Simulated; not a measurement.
# How long does HSE06 take for ZrTi30O64?

The system is a supercell of composition ZrTi30O64 with a charge of −4 per cell. A run at the HSE06 level (95 atoms, 1×1×1 k mesh) needed 3.8 min, on 8 threads of an Arm Neoverse V2. Every run below took under five minutes.

Cell: 95 atoms, edges of 11.017, 11.017 and 13.134 Å, angles of 53.4°, 53.4° and 73.2°, 10.76 Å³ per atom. Single points with forces, computed with an electronic-structure code. Settings: no spin polarisation. Each run used 8 threads of an Arm Neoverse V2.
- PBE (plane waves to 420 eV with PAW (an earlier set); 1×1×1 shifted mesh): 20 s; gap 2.07 eV, largest force 0.123 eV/Å
- r²SCAN (plane waves to 500 eV with PAW (an earlier set); 1×1×1 mesh): 18 s; gap 2.27 eV, largest force 0.256 eV/Å
- HSE06 (plane waves to 420 eV with PAW (an earlier set); 1×1×1 mesh): 3.8 min; gap 3.44 eV, largest force 0.739 eV/Å

No ratio to PBE is drawn for r²SCAN or HSE06, since the runs differ in settings.

The HSE06 run was launched with `dft run input.yaml --threads 8 --pin off --max-ram 19783MiB --backend cpu --events-out ev --progress --plain --runs-dir out`.

Times are wall-clock times, each measured once on a host shared with other jobs, which makes it rough. The program was a development build of December 2026, and later builds may differ in speed. Gaps lie between the cell's highest filled and lowest empty level on the k mesh. The 1×1×1 mesh is coarse, and a denser one would cost more. Results belong to these settings; their convergence is not shown here.
